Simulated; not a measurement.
What PBE and r²SCAN cost for Li2ZrW3In2

The system is a crystal of composition Li2ZrW3In2. A run at the r²SCAN level (8 atoms, 10×10×2 k mesh) took 72 s, on 1 thread of an Intel Xeon Platinum 8259CL (Cascade Lake).

Cell: 8 atoms, space group P4mm, edges of 3.191, 3.191 and 14.343 Å, angles of 90°, 18.25 Å³ per atom. Single points with forces and stress, run with an electronic-structure code. Settings: no spin polarisation. Each one ran with 1 thread of an Intel Xeon Platinum 8259CL (Cascade Lake).

Method  Basis        k mesh   Gap (eV)  Pressure (GPa)  Largest force (eV/Å)  Wall time
PBE     PAW, 420 eV  6×6×2    none      0.1             0.037                 15 s
r²SCAN  PAW, 500 eV  10×10×2  none      −1.9            0.233                 72 s

No cost ratio is given, since the runs differ in settings.

The r²SCAN run was launched with:
    dft run input.yaml --threads 1 --pin off --max-ram 2560MiB --backend cpu --events-out ev --progress --plain --runs-dir out

Times are wall-clock times, each measured once on a host shared with other jobs, which makes it rough. The times of the program are those of a development build of December 2026. Results belong to these settings; their convergence is not shown here.
